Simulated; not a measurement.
# CH4STe at 11 levels of theory: results, times and hardware

CH4STe (SMILES SC[TeH]) has 7 atoms, and is taken here as neutral and with spin multiplicity 1. A run at the CCSD(T)/def2-TZVPP level (179 basis functions) needed 68 s, on 2 threads of an Arm Neoverse V2. Every run below took under five minutes.

Neighbour distances include: C–Te 2.16 Å, C–S 1.79 Å, Te–H 1.66 Å, S–H 1.34 Å. Single points, computed with an electronic-structure code. Settings: core potential. Hardware for each run: 2 threads of an Arm Neoverse V2.

| Method | Basis | Energy (hartree) | Correlation energy (hartree) | HOMO–LUMO gap (eV) | Dipole (D) | Wall time | Notes |
| --- | --- | --- | --- | --- | --- | --- | --- |
| LDA | def2-TZVPP (179 functions) | −704.59241 | – | 3.36 | – | 1.1 s |  |
| revPBE-D4 | def2-TZVPP (179 functions) | −706.72018 | – | 3.44 | – | 1.9 s |  |
| B97M-V | def2-TZVPP (179 functions) | −706.62925 | – | 3.82 | – | 10 s |  |
| r²SCAN-D4 | def2-TZVPP (179 functions) | −706.79272 | – | 3.85 | 1.22 | 6.5 s | also forces |
| HSE06-D4 | def2-TZVPP (179 functions) | −706.55538 | – | 4.53 | – | 3.0 s |  |
| PBE0-D4 | def2-TZVPP (179 functions) | −706.56744 | – | 5.29 | – | 2.8 s |  |
| r²SCAN0-D4 | def2-TZVPP (179 functions) | −706.75664 | – | 5.57 | – | 4.7 s |  |
| B2PLYP | def2-TZVPP (179 functions) | −706.39617 | – | – | – | 4.8 s | 10 frozen orbitals |
| MP2 | def2-QZVPP (329 functions) | −705.76555 | −1.01224 | – | – | 13 s | 10 frozen orbitals |
| RPA@PBE | def2-TZVPP (179 functions) | −705.91309 | −1.21323 | – | – | 4.7 s | 10 frozen orbitals |
| CCSD(T) | def2-TZVPP (179 functions) | −705.59987 | −0.86189 | – | – | 68 s | 10 frozen orbitals |

At the same numerical settings on the same kind of machine, B2PLYP/def2-TZVPP took about 4.4 times as long as LDA/def2-TZVPP, RPA@PBE/def2-TZVPP about 4.3 times and CCSD(T)/def2-TZVPP about 61 times. No ratio to LDA/def2-TZVPP is drawn for r²SCAN-D4/def2-TZVPP or MP2/def2-QZVPP, since the runs differ in settings.

The CCSD(T)/def2-TZVPP run was launched with `dft run in.yaml --threads 2 --pin off --events-out ev --progress --plain --max-ram 4352MiB`.

Times are wall-clock times, each measured once on a shared host, where other jobs can slow it. The times of the program are those of a development build of December 2026. Unless noted, its times include a search for a lower state from other starts. Results belong to these settings; their convergence is not shown here.
